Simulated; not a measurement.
# How long does HSE06 take for Zr2TaCS2O2?

The system is an interface cell of composition Zr2TaCS2O2. A run at the HSE06 level (8 atoms, 6×6×1 k mesh) finished in 1.9 min, on 2 threads of an Intel Xeon 6975P-C (Granite Rapids). Every run below took under five minutes.

Cell: 8 atoms, edges of 3.306, 3.306 and 25.920 Å, angles of 90°, 90° and 120°. Single points with fields on a grid, run with an electronic-structure code. Settings: plane waves to 420 eV with PAW (an earlier set); no spin polarisation. Each one ran with 2 threads of an Intel Xeon 6975P-C (Granite Rapids).

| Method | k mesh | Gap (eV) | Largest force (eV/Å) | Wall time | Notes |
| --- | --- | --- | --- | --- | --- |
| PBE | 12×12×1 | none | 0.104 | 17 s | also forces |
| HSE06 | 6×6×1 | none | – | 1.9 min |  |

No cost ratio is given, since the runs differ in settings.

The HSE06 run was launched with `dft run input.yaml --threads 2 --pin off --max-ram 5120MiB --backend cpu --events-out ev --progress --plain --runs-dir out`.

Each time is the wall time of a single run on a host shared with other jobs, which makes it rough. The program was a development build of December 2026, and later builds may differ in speed. Results belong to these settings; their convergence is not shown here.
